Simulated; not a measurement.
# C2HSe: results and run times by method

C2HSe has 4 atoms, and is taken here with a charge of −1 and with spin multiplicity 1. A run at the CCSD(T)/def2-TZVPPD level (148 basis functions) took 32 s, on 2 threads of an Arm Neoverse V1. Every run below took under a minute.

Neighbour distances: C–Se 1.97 to 2.24 Å, C–C 1.29 Å, C–H 1.08 Å. Single points, run with an electronic-structure code. Settings: def2-TZVPPD (148 functions). Each one ran with 2 threads of an Arm Neoverse V1.

| Method | Energy (hartree) | Correlation energy (hartree) | HOMO–LUMO gap (eV) | Wall time | Notes |
| --- | --- | --- | --- | --- | --- |
| PBE-D4 | −2477.87083 | – | – | 1.6 s |  |
| r²SCAN-D4 | −2478.26583 | – | – | 4.2 s |  |
| B3LYP-D4 | −2478.36924 | – | – | 2.8 s |  |
| PBE0-D4 | −2477.94534 | – | 3.74 | 2.3 s |  |
| ωB97M-V | −2478.16465 | – | – | 8.5 s |  |
| CCSD(T) | −2476.72177 | −0.62233 | – | 32 s | 11 frozen orbitals |

On like hardware and at like settings, r²SCAN-D4 took about 2.5 times as long as PBE-D4, ωB97M-V about 5.2 times and CCSD(T) about 19 times.

The CCSD(T) run was launched with `dft run in.yaml --threads 2 --pin off --events-out ev --progress --plain --max-ram 4352MiB`.

Times are wall-clock times, each measured once on a host shared with other jobs, which makes it rough. The times of the program are those of a development build of December 2026. Unless noted, its times include a search for a lower state from other starts. The results hold for the settings shown, and need not be converged.
